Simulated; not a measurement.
PdSi31 at 4 levels of theory: results, times and hardware

The system is a supercell of composition PdSi31. A run at the HSE06 level (32 atoms, 1×1×1 shifted k mesh) took 27 s, on one NVIDIA H100 GPU and 2 threads of an AMD EPYC 7R13 (Zen 3), building on an earlier run. Every run below took under five minutes.

Cell: 32 atoms, edges of 9.474 Å, angles of 109.5°, 20.46 Å³ per atom. Single points with forces, computed with an electronic-structure code. Settings: a 1×1×1 shifted k mesh; spin-polarised; total moment held. Hardware for each run: one NVIDIA H100 GPU and 2 threads of an AMD EPYC 7R13 (Zen 3).

Method  Basis                         Gap (eV)  Largest force (eV/Å)  Net moment (μB)  Wall time  Notes
LDA     PAW (an earlier set), 420 eV  0.18      0.233                 2.00             3.0 s
PBE     PAW (an earlier set), 550 eV  0.25      0.032                 2.00             3.1 s
r²SCAN  PAW (an earlier set), 500 eV  0.34      0.028                 2.00             3.5 s
HSE06   PAW (an earlier set), 420 eV  –         0.035                 –                27 s       started from an earlier run; also populations, field gradients and analysis of states

No ratio to PBE is drawn for r²SCAN or HSE06, since the runs differ in settings. At one k point in this cell, the results of HSE06 may be off.

Another structure of this composition, at the start: 32 atoms, edges of 9.429 Å, angles of 109.5°, 20.16 Å³ per atom. Relaxation of the atoms, computed with an electronic-structure code. Further output: fields on a grid. Settings: plane waves to 500 eV with PAW; a 2×2×2 shifted k mesh; no spin polarisation. r²SCAN took 2.9 min on 8 threads of an AMD EPYC (Zen 3). Result: no gap.

The r²SCAN (relaxation) run was launched with:
    dft run input.yaml --threads 8 --pin off --max-ram 20480MiB --backend cpu --events-out ev --progress --plain --runs-dir out

Times are wall-clock times, each measured once on a host shared with other jobs, which makes it rough. Other jobs may have used the GPU too. The program was a development build of December 2026, and later builds may differ in speed. With spin, its times can include a search for a lower state. Gaps lie between the cell's highest filled and lowest empty level on the k mesh. The 1×1×1 mesh is coarse, and a denser one would cost more. The results hold for the settings shown, and need not be converged.
